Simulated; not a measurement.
Timings for C5H8BN: r²SCAN, CCSD(T) and more

C5H8BN (SMILES CB1C=CC(N)=C1) has 15 atoms, and is taken here as neutral and with spin multiplicity 1. A run at the CCSD(T)/def2-SVP level (138 basis functions) needed 14 s, on 2 threads of an Intel Xeon 6975P-C (Granite Rapids). Every run below took under a minute.

Neighbour distances include: C–N 1.35 Å, C–C 1.34 to 1.51 Å, B–C 1.53 to 1.63 Å, N–H 1.01 Å. Single points, computed with an electronic-structure code. Hardware for each run: 2 threads of an Intel Xeon 6975P-C (Granite Rapids).

Method   Basis                       Energy (hartree)  Correlation energy (hartree)  Wall time  Notes
MP2      def2-TZVPP (329 functions)  −274.31456        −1.10528                      9.3 s      7 frozen orbitals
CCSD(T)  def2-SVP (138 functions)    −273.91211        −1.00356                      14 s       7 frozen orbitals

No ratio is drawn from the two times, since the runs differ in settings.

Another geometry was used too. Neighbour distances include: C–N 1.36 Å, C–C 1.33 to 1.49 Å, B–C 1.53 to 1.60 Å, N–H 1.01 Å. Single point, run with an electronic-structure code. Settings: def2-SVP (138 functions); no search from other starts. r²SCAN-D4 took 1.6 s on 2 threads of an Intel Xeon 6975P-C (Granite Rapids). Result: energy −274.55490 hartree, HOMO–LUMO gap 2.12 eV.

The CCSD(T)/def2-SVP run was launched with:
    dft run input.yaml --threads 2 --pin off --max-ram 5220MiB --events-out events.jsonl --progress --plain --runs-dir runs

Each time is the wall time of a single run on a shared host, where other jobs can slow it. The times of the program are those of a development build of December 2026. Unless noted, its times include a search for a lower state from other starts. The results hold for the settings shown, and need not be converged.
